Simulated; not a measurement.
# Al12P11F at 2 levels of theory: results, times and hardware

The system is a supercell of composition Al12P11F with a charge of +1 per cell. A run at the HSE06 level (24 atoms, 1×1×1 shifted k mesh) needed 20 s, on one NVIDIA H100 GPU and 4 threads of an AMD EPYC 7R13 (Zen 3). Every run below took under a minute.

Cell: 24 atoms, edges of 7.736, 7.736 and 11.604 Å, angles of 60°, 20.46 Å³ per atom. Single point with forces, populations and analysis of states, computed with an electronic-structure code. Settings: plane waves to 420 eV with PAW; a 1×1×1 shifted k mesh; spin-polarised; symmetry off. HSE06 took 20 s on one NVIDIA H100 GPU and 4 threads of an AMD EPYC 7R13 (Zen 3). Result: gap 1.10 eV, largest force 0.109 eV/Å, net moment 1.00 μB.

At one k point in this cell, the results of HSE06 may be off.

Starting cell: 24 atoms, edges of 7.736, 7.736 and 11.604 Å, angles of 60°, 20.46 Å³ per atom. Its atoms' positions may differ from those above. Relaxation of the atoms, run with an electronic-structure code. Further output: populations. Settings: plane waves to 420 eV with PAW; a 1×1×1 shifted k mesh; spin-polarised; symmetry off. PBEsol took 21 s on one NVIDIA H100 GPU and 4 threads of an AMD EPYC 7R13 (Zen 3). Result: gap 0.47 eV, net moment 1.00 μB.

The HSE06 run was launched with `dft run in.yaml --threads 4 --pin off --max-ram 61750MiB --runs-dir r --events-out ev --progress --plain --backend cuda --devices 0, --max-vram 37GiB`.

Times are wall-clock times, each measured once on a shared host, where other jobs can slow it. Other jobs may have used the GPU too. The times of the program are those of a development build of December 2026. With spin, its times can include a search for a lower state. Gaps lie between the cell's highest filled and lowest empty level on the k mesh. The 1×1×1 mesh is coarse, and a denser one would cost more. Results belong to these settings; their convergence is not shown here.
